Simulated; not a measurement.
# What PBE and MP2 cost for Ga2Se3

Ga2Se3 has 5 atoms, and is taken here as neutral and with spin multiplicity 3, which need not be its ground state. A run at the MP2/def2-TZVP level (240 basis functions) finished in 26 s, on 4 threads of an Arm Neoverse V1, building on an earlier run.

Neighbour distances: Ga–Se 2.29 to 2.41 Å, Ga–Ga 2.85 Å. Single points, computed with an electronic-structure code. Settings: unrestricted; no search from other starts. Each one ran with 4 threads of an Arm Neoverse V1.

| Method | Basis | Energy (hartree) | Correlation energy (hartree) | Wall time | Notes |
| --- | --- | --- | --- | --- | --- |
| PBE-D4 | def2-TZVP (240 functions) | −11052.88299 | – | 11 s | started from an earlier run |
| r²SCAN-D4 | def2-TZVP (240 functions) | −11054.48299 | – | 51 s | started from an earlier run |
| HF | STO-3G (90 functions) | −10922.84347 | – | 19 s |  |
| HSE06-D4 | def2-TZVP (240 functions) | −11053.19575 | – | 28 s | started from an earlier run |
| PBE0-D4 | def2-TZVP (240 functions) | −11053.18621 | – | 27 s | started from an earlier run |
| MP2 | def2-TZVP (240 functions) | −11047.39595 | −1.17776 | 26 s | 45 frozen orbitals; started from an earlier run |

No ratio to PBE-D4/def2-TZVP is drawn for the higher levels, because of a start from an earlier run. ⟨S²⟩ of the unrestricted determinant reaches 2.82, against 2.00 for a pure spin state.

The MP2/def2-TZVP run was launched with `dft run in.yaml --threads 4 --pin off --events-out ev --progress --plain --max-ram 4787MiB`.

Each time is the wall time of a single run on a host shared with other jobs, which makes it rough. The program was a development build of December 2026, and later builds may differ in speed. The results hold for the settings shown, and need not be converged.
